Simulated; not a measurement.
# The cost of calculations on Ru4Al

The system is a crystal of composition Ru4Al. A run at the r²SCAN level (5 atoms, 12×12×4 k mesh) took 24 s, on 1 thread of an Arm Neoverse V2. Every run below took under a minute.

Cell: 5 atoms, space group P-3m1, edges of 2.750, 2.750 and 10.592 Å, angles of 90°, 90° and 120°, 13.88 Å³ per atom. Single points with forces and stress, run with an electronic-structure code. Settings: a 12×12×4 k mesh; no spin polarisation. Hardware for each run: 1 thread of an Arm Neoverse V2.

| Method | Basis | Gap (eV) | Pressure (GPa) | Largest force (eV/Å) | Wall time | Notes |
| --- | --- | --- | --- | --- | --- | --- |
| PBE | PAW, 420 eV | none | 0.0 | 0.001 | 55 s | also bands on a path, DOS, Bader charges, populations and fields on a grid |
| r²SCAN | PAW, 500 eV | none | −5.6 | 0.087 | 24 s |  |

No ratio is drawn from the two times, since the runs differ in settings.

The r²SCAN run was launched with `dft run input.yaml --threads 1 --pin off --max-ram 2560MiB --backend cpu --events-out ev --progress --plain --runs-dir out`.

Times are wall-clock times, each measured once on a host shared with other jobs, which makes it rough. The times of the program are those of a development build of December 2026. The results hold for the settings shown, and need not be converged.
